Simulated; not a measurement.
# The cost of calculations on CH7BSi2

CH7BSi2 (SMILES BC1[SiH2][SiH2]1) has 11 atoms, and is taken here as neutral and with spin multiplicity 1. A run at the CCSD(T)/def2-TZVPP level (244 basis functions) needed 7.1 min, on 2 threads of an Arm Neoverse V2. Every run below took under ten minutes.

Neighbour distances include: Si–Si 2.24 Å, Si–C 1.88 to 1.97 Å, B–C 1.51 Å, Si–H 1.48 Å. Single points, computed with an electronic-structure code. Hardware for each run: 2 threads of an Arm Neoverse V2.

| Method | Basis | Energy (hartree) | Correlation energy (hartree) | HOMO–LUMO gap (eV) | Dipole (D) | Wall time | Notes |
| --- | --- | --- | --- | --- | --- | --- | --- |
| LDA | def2-TZVPP (244 functions) | −643.12060 | – | 4.20 | – | 1.9 s |  |
| revPBE-D4 | def2-TZVPP (244 functions) | −646.02668 | – | 4.35 | – | 3.2 s |  |
| B97M-V | def2-TZVPP (244 functions) | −646.00898 | – | 4.73 | – | 15 s |  |
| r²SCAN-D4 | def2-TZVPP (244 functions) | −646.04540 | – | 4.81 | 1.44 | 7.5 s | also forces |
| HSE06-D4 | def2-TZVPP (244 functions) | −645.79630 | – | 5.44 | – | 4.9 s |  |
| PBE0-D4 | def2-TZVPP (244 functions) | −645.81496 | – | 6.21 | – | 4.5 s |  |
| r²SCANh-D4 | def2-TZVPP (244 functions) | −646.04080 | – | 5.49 | – | 8.0 s |  |
| PBE-QIDH | def2-TZVPP (244 functions) | −645.62460 | – | – | – | 8.5 s | 12 frozen orbitals |
| MP2 | def2-QZVPP (464 functions) | −645.05642 | −0.55659 | – | – | 31 s | 12 frozen orbitals |
| RPA@PBE | def2-TZVPP (244 functions) | −645.39512 | −0.96824 | – | – | 7.0 s | 12 frozen orbitals |
| CCSD(T) | def2-TZVPP (244 functions) | −645.08107 | −0.60198 | – | – | 7.1 min | 12 frozen orbitals |

At the same numerical settings on the same kind of machine, PBE-QIDH/def2-TZVPP took about 4.5 times as long as LDA/def2-TZVPP, RPA@PBE/def2-TZVPP about 3.7 times and CCSD(T)/def2-TZVPP about 220 times. No ratio to LDA/def2-TZVPP is drawn for r²SCAN-D4/def2-TZVPP or MP2/def2-QZVPP, since the runs differ in settings.

The CCSD(T)/def2-TZVPP run was launched with `dft run in.yaml --threads 2 --pin off --events-out ev --progress --plain --max-ram 4352MiB`.

Times are wall-clock times, each measured once on a shared host, where other jobs can slow it. The program was a development build of December 2026, and later builds may differ in speed. Unless noted, its times include a search for a lower state from other starts. Results belong to these settings; their convergence is not shown here.
